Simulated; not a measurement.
# What PBE and r²SCAN cost for HfAs2

The system is a crystal of composition HfAs2. A relaxation of cell and atoms at the r²SCAN level (12 atoms, 6×10×4 k mesh) needed 12 min, on 4 threads of an Intel Xeon at 2.5 GHz (Skylake/Cascade Lake).

Starting cell: 12 atoms, space group Pnma, edges of 6.795, 3.688 and 8.960 Å, angles of 90°, 18.71 Å³ per atom. Relaxations of cell and atoms, computed with an electronic-structure code. Settings: a 6×10×4 k mesh; no spin polarisation.

| Method | Basis | Relaxed volume (Å³/atom) | Gap (eV) | Wall time | Hardware |
| --- | --- | --- | --- | --- | --- |
| PBE | PAW, 420 eV | 19.06 | none | 4.9 min | 4 threads, Arm Neoverse V1 |
| r²SCAN | PAW, 500 eV | 18.80 | none | 12 min | 4 threads, Intel Xeon at 2.5 GHz (Skylake/Cascade Lake) |

No ratio is drawn from the two times, since the runs differ in hardware and settings.

The r²SCAN run was launched with `dft run input.yaml --threads 4 --pin off --max-ram 8192MiB --backend cpu --events-out ev --progress --plain --runs-dir out`.

Times are wall-clock times, each measured once on a shared host, where other jobs can slow it. The times of the program are those of a development build of December 2026. Results belong to these settings; their convergence is not shown here.
